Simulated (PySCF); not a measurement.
# What BLYP and PBE0 cost for C6H8

C6H8 (SMILES C=CC(=C)C=C) has 14 atoms, and is taken here as neutral and with spin multiplicity 1. An NMR calculation at the PBE0/pcSseg-1 level (142 basis functions) finished in 26 s in PySCF, on 1 thread of an Arm Neoverse N1. Every run below took under five minutes.

Neighbour distances: C–C 1.33 to 1.46 Å, C–H 1.08 Å. NMR calculations with field gradients, computed with PySCF 2.14.0 (with in-house routines). Settings: density fitting. Each run used 1 thread of an Arm Neoverse N1.
- BLYP (ANO-RCC-VDZP, 124 functions): 89 s; mean C shielding 55.8 ppm, mean H shielding 25.94 ppm, HOMO–LUMO gap 3.70 eV
- PBE0 (pcSseg-1, 142 functions; also fields on a grid): 26 s; mean C shielding 50.6 ppm, mean H shielding 25.80 ppm, HOMO–LUMO gap 5.58 eV

No cost ratio is given, since the runs differ in settings.

Times are wall-clock times, each measured once on a shared host, where other jobs can slow it. Results belong to these settings; their convergence is not shown here.
